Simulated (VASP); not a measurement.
# How long does r²SCAN take for B6GeP8?

The system is a supercell of composition B6GeP8. A run at the r²SCAN level (15 atoms, 1×1×1 shifted k mesh) finished in 2.2 min in VASP, with 1 MPI rank on an Intel Xeon Platinum 8259CL (Cascade Lake).

Cell: 15 atoms, edges of 9.040, 4.520 and 4.520 Å, angles of 90°, 12.31 Å³ per atom. Single points with forces, stress and populations, run with VASP 6.6.1. Settings: a 1×1×1 shifted k mesh; spin-polarised; symmetry off. Each run used 1 MPI rank on an Intel Xeon Platinum 8259CL (Cascade Lake).
- PBEsol (plane waves to 520 eV with PAW (B, Ge_d, P)): 2.1 min; gap 0.83 eV, pressure 19.1 GPa, largest force 12.614 eV/Å
- r²SCAN (plane waves to 460 eV with PAW (B, Ge_d, P)): 2.2 min; pressure 21.4 GPa, largest force 12.077 eV/Å

No ratio is drawn from the two times, since the runs differ in settings. The forces show that the atoms are well away from equilibrium. The time of r²SCAN includes a first step with PBE, which took 46 s.

Each step of the r²SCAN run was launched with `mpirun -np 1 vasp_std > vasp.out`.

Each time is the wall time of a single run on a shared host, where other jobs can slow it. Gaps lie between the cell's highest filled and lowest empty level on the k mesh. The 1×1×1 mesh is coarse, and a denser one would cost more. Results belong to these settings; their convergence is not shown here.
